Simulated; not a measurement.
Timings for WHO2F3: LDA, CCSD(T) and more

WHO2F3 (SMILES [O]=[W]([OH])([F])([F])[F]) has 7 atoms, and is taken here as neutral and with spin multiplicity 1. A run at the CCSD(T)/def2-TZVPP level (225 basis functions) finished in 7.2 min, on 4 threads of an Intel Xeon at 2.5 GHz.

Neighbour distances: W–F 1.86 Å, W–O 1.67 to 1.86 Å, O–H 0.96 Å. Single points, run with an electronic-structure code. Settings: core potential. Each run used 4 threads of an Intel Xeon at 2.5 GHz.

Method        Basis                       Energy (hartree)  Correlation energy (hartree)  HOMO–LUMO gap (eV)  Dipole (D)  Wall time  Notes
LDA           def2-TZVPP (225 functions)  −515.11505        –                             4.87                –           3.6 s
BLYP-D4       def2-TZVPP (225 functions)  −518.13913        –                             4.87                –           5.5 s
B97M-V        def2-TZVPP (225 functions)  −518.00713        –                             5.45                –           18 s
r²SCAN-D4     def2-TZVPP (225 functions)  −518.01801        –                             5.33                3.16        12 s       also forces
CAM-B3LYP-D4  def2-TZVPP (225 functions)  −517.99563        –                             9.94                –           11 s
HSE06-D4      def2-TZVPP (225 functions)  −517.67800        –                             6.56                –           11 s
PBE0-D4       def2-TZVPP (225 functions)  −517.69704        –                             7.36                –           8.5 s
B2PLYP        def2-TZVPP (225 functions)  −517.79461        –                             –                   –           20 s       5 frozen orbitals
MP2           def2-QZVPP (396 functions)  −517.37019        −1.91001                      –                   –           31 s       5 frozen orbitals
RPA@PBE       def2-TZVPP (225 functions)  −517.81846        −2.50009                      –                   –           14 s       5 frozen orbitals
CCSD(T)       def2-TZVPP (225 functions)  −517.19556        −1.75734                      –                   –           7.2 min    5 frozen orbitals

On like hardware and at like settings, B2PLYP/def2-TZVPP took about 5.6 times as long as LDA/def2-TZVPP, RPA@PBE/def2-TZVPP about 3.9 times and CCSD(T)/def2-TZVPP about 120 times. No ratio to LDA/def2-TZVPP is drawn for r²SCAN-D4/def2-TZVPP or MP2/def2-QZVPP, since the runs differ in settings.

The CCSD(T)/def2-TZVPP run was launched with:
    dft run in.yaml --threads 4 --pin off --events-out ev --progress --plain --max-ram 10444MiB

Each time is the wall time of a single run on a shared host, where other jobs can slow it. The times of the program are those of a development build of December 2026. Unless noted, its times include a search for a lower state from other starts. Results belong to these settings; their convergence is not shown here.
